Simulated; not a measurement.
# How long does HSE06 take for NaZn8Ga15O32?

The system is a supercell of composition NaZn8Ga15O32. A run at the HSE06 level (56 atoms, 1×1×1 shifted k mesh) finished in 25 s, on one NVIDIA GB200 GPU and 8 threads of an Arm Neoverse V2. Every run below took under a minute.

Cell: 56 atoms, edges of 8.340 Å, angles of 90°, 10.36 Å³ per atom. Single point with forces, populations and analysis of states, computed with an electronic-structure code. Settings: plane waves to 420 eV with PAW; a 1×1×1 shifted k mesh; spin-polarised; symmetry off. HSE06 took 25 s on one NVIDIA GB200 GPU and 8 threads of an Arm Neoverse V2. Result: gap 0.90 eV, largest force 0.586 eV/Å, net moment 2.00 μB.

At one k point in this cell, the results of HSE06 may be off. The forces show that the atoms are well away from equilibrium.

Starting cell: 56 atoms, edges of 8.340 Å, angles of 90°, 10.36 Å³ per atom. Its atoms' positions may differ from those above. Relaxation of the atoms, computed with an electronic-structure code. Further output: populations. Settings: plane waves to 420 eV with PAW; a 1×1×1 shifted k mesh; no spin polarisation; symmetry off. PBEsol took 42 s on 7 threads of an Arm Neoverse V2. Result: no gap.

The HSE06 run was launched with `dft run in.yaml --threads 8 --pin off --max-ram 118750MiB --runs-dir r --events-out ev --progress --plain --backend cuda --devices 0, --max-vram 170GiB`.

Each time is the wall time of a single run on a host shared with other jobs, which makes it rough. Other jobs may have used the GPU too. The times of the program are those of a development build of December 2026. With spin, its times can include a search for a lower state. Gaps lie between the cell's highest filled and lowest empty level on the k mesh. The 1×1×1 mesh is coarse, and a denser one would cost more. Results belong to these settings; their convergence is not shown here.
